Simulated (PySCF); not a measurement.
# BiH3O3: results and run times by method

BiH3O3 has 7 atoms, and is taken here as neutral and with spin multiplicity 1. A run at the ωB97X level (83 basis functions) needed 3.5 s in PySCF, on 2 threads of an Arm Neoverse V2, building on an earlier run.

Neighbour distances: Bi–O 2.09 Å, O–H 0.97 Å. Single points with forces, run with PySCF 2.14.0. Settings: Bi def2-SVP with ECP60, O def2-SVP, H def2-SVP (83 functions); density fitting; started from an earlier run. Each one ran with 2 threads of an Arm Neoverse V2.

| Method | Energy (hartree) | HOMO–LUMO gap (eV) | Dipole (D) | Wall time |
| --- | --- | --- | --- | --- |
| BP86 | −442.11470 | 4.83 | 0.57 | 3.0 s |
| ωB97X | −441.92517 | 11.43 | 1.05 | 3.5 s |

No cost ratio is given, because of a start from an earlier run.

The ωB97X run was launched with `OMP_NUM_THREADS=2 python run.py`.

Each time is the wall time of a single run on a host shared with other jobs, which makes it rough. The results hold for the settings shown, and need not be converged.
